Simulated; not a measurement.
The cost of calculations on C7H19GeN

C7H19GeN has 28 atoms, and is taken here as neutral and with spin multiplicity 3, which need not be its ground state. A run at the PBE0-D4/def2-TZVP level (410 basis functions) finished in 80 s, on 4 threads of an Intel Xeon Platinum 8259CL (Cascade Lake). Every run below took under five minutes.

Neighbour distances include: Ge–N 1.85 Å, Ge–C 1.96 to 1.97 Å, C–N 1.45 Å, C–C 1.53 Å. Single points, run with an electronic-structure code. Settings: def2-TZVP (410 functions); unrestricted; no search from other starts. Hardware for each run: 4 threads of an Intel Xeon Platinum 8259CL (Cascade Lake).

Method     Energy (hartree)  Wall time  Notes
PBE-D4     −2409.13030       23 s       started from an earlier run
r²SCAN-D4  −2409.67774       37 s       started from an earlier run
PBE0-D4    −2409.23192       80 s

No ratio to PBE-D4 is drawn for r²SCAN-D4 or PBE0-D4, because of different settings or a start from an earlier run.

The PBE0-D4 run was launched with:
    dft run in.yaml --threads 4 --pin off --events-out ev --progress --plain --max-ram 6963MiB

Each time is the wall time of a single run on a shared host, where other jobs can slow it. The program was a development build of December 2026, and later builds may differ in speed. The results hold for the settings shown, and need not be converged.
